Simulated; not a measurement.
How long does r²SCAN take for TeO?

The system is a crystal of composition TeO. A run at the r²SCAN level (8 atoms, 6×10×8 k mesh) took 4.3 min, on 1 thread of an Arm Neoverse N1.

Cell: 8 atoms, space group Pnma, edges of 8.125, 4.131 and 4.717 Å, angles of 90°, 19.79 Å³ per atom. Single points with forces and stress, run with an electronic-structure code. Settings: a 6×10×8 k mesh; no spin polarisation. Hardware for each run: 1 thread of an Arm Neoverse N1.

Method  Basis        Gap (eV)  Pressure (GPa)  Largest force (eV/Å)  Wall time  Notes
PBE     PAW, 420 eV  0.17      0.0             0.004                 10 min     also bands on a path, DOS, Bader charges, populations and fields on a grid
r²SCAN  PAW, 500 eV  0.40      −2.7            0.649                 4.3 min

No ratio is drawn from the two times, since the runs differ in settings.

The r²SCAN run was launched with:
    dft run input.yaml --threads 1 --pin off --max-ram 2560MiB --backend cpu --events-out ev --progress --plain --runs-dir out

Times are wall-clock times, each measured once on a shared host, where other jobs can slow it. The program was a development build of December 2026, and later builds may differ in speed. Gaps are read on the k mesh, which can miss the band edges. Results belong to these settings; their convergence is not shown here.
